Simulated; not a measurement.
The cost of calculations on Na8MgNi2O8

The system is a periodic cell of composition Na8MgNi2O8. A run at the r²SCAN level (19 atoms, 4×4×3 k mesh) took 11 min, on 2 threads of an Arm Neoverse N1.

Cell: 19 atoms, space group P1, edges of 5.732, 5.790 and 8.896 Å, angles of 88.8°, 72.7° and 70.8°, 13.95 Å³ per atom. Single points with forces, stress, populations and field gradients, run with an electronic-structure code. Settings: a 4×4×3 k mesh; spin-polarised. Each run used 2 threads of an Arm Neoverse N1.

Method  Basis        Gap (eV)  Pressure (GPa)  Largest force (eV/Å)  Net moment (μB)  Wall time  Notes
PBE     PAW, 420 eV  0.28      0.5             0.213                 0.00             8.0 min
PBEsol  PAW, 420 eV  0.17      −2.1            0.192                 6.00             8.9 min
r²SCAN  PAW, 500 eV  0.89      −2.6            0.261                 0.00             11 min     also fields on a grid

No ratio to PBE is drawn for r²SCAN, since the runs differ in settings.

The r²SCAN run was launched with:
    dft run input.yaml --threads 2 --pin off --max-ram 5120MiB --backend cpu --events-out ev --progress --plain --runs-dir out

Each time is the wall time of a single run on a host shared with other jobs, which makes it rough. The program was a development build of December 2026, and later builds may differ in speed. With spin, its times can include a search for a lower state. Gaps are read on the k mesh, which can miss the band edges. Some runs may not have reached the lowest state. The results hold for the settings shown, and need not be converged.
